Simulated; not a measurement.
# The cost of calculations on MoB

MoB has 2 atoms, and is taken here with a charge of +1 and with spin multiplicity 3, which need not be its ground state. A run at the CCSDTQ/def2-SVP level (45 basis functions) finished in 67 s, on one NVIDIA H100 GPU and 2 threads of an AMD EPYC 7R13 (Zen 3). Every run below took under five minutes.

Neighbour distances: Mo–B 1.77 Å. Single points, run with an electronic-structure code. Settings: def2-SVP (45 functions); core potential.

| Method | Energy (hartree) | Correlation energy (hartree) | Wall time | Hardware | Notes |
| --- | --- | --- | --- | --- | --- |
| PBE | −92.50279 | – | 11 s | 1 thread, AMD EPYC 7R13 (Zen 3) | unrestricted |
| revPBE | −92.57835 | – | 14 s | 1 thread, AMD EPYC 7R13 (Zen 3) | unrestricted |
| r²SCAN | −92.53285 | – | 36 s | 1 thread, AMD EPYC 7R13 (Zen 3) | unrestricted; also forces |
| HF | −91.75493 | – | 3.5 s | 1 thread, AMD EPYC 7R13 (Zen 3) | unrestricted |
| B3LYP | −92.54405 | – | 3.2 s | 1 thread, AMD EPYC 7R13 (Zen 3) | unrestricted |
| PBE0 | −92.47094 | – | 16 s | 1 thread, AMD EPYC 7R13 (Zen 3) | unrestricted; also forces |
| ωB97M-V | −92.41748 | – | 8.0 s | 1 thread, AMD EPYC 7R13 (Zen 3) | unrestricted; also forces |
| B2PLYP | −92.31059 | – | 6.5 s | 1 thread, AMD EPYC 7R13 (Zen 3) | 5 frozen orbitals; unrestricted |
| RPA@PBE | −92.04655 | −0.32615 | 21 s | 1 thread, AMD EPYC 7R13 (Zen 3) | 5 frozen orbitals; unrestricted |
| CCSD(T) | −91.95643 | −0.22309 | 12 s | 1 thread, AMD EPYC 7R13 (Zen 3) | 5 frozen orbitals; restricted open-shell; also forces |
| CCSDT(Q) | −91.95897 | −0.22563 | 29 s | 1 thread, AMD EPYC 7R13 (Zen 3) | 5 frozen orbitals; restricted open-shell |
| CCSDTQ | −91.95904 | −0.22570 | 67 s | 1 × NVIDIA H100 + 2 threads, AMD EPYC 7R13 (Zen 3) | 5 frozen orbitals; restricted open-shell |

No ratio to PBE is drawn for the higher levels, because of different hardware or settings or searches for a lower state. ⟨S²⟩ of the unrestricted determinant reaches 3.38, against 2.00 for a pure spin state. CCSDTQ lies 2.61 millihartree below CCSD(T). The T1 diagnostic reaches 0.054, so coupled cluster is less dependable here than usual.

The CCSDTQ run was launched with `dft run in.yaml --threads 2 --pin off --events-out ev --progress --plain --max-ram 16896MiB --backend cuda --devices 0, --max-vram 18GiB`.

Times are wall-clock times, each measured once on a shared host, where other jobs can slow it. Other jobs may have used the GPU too. The times of the program are those of a development build of December 2026. Unless noted, its times include a search for a lower state from other starts. The results hold for the settings shown, and need not be converged.
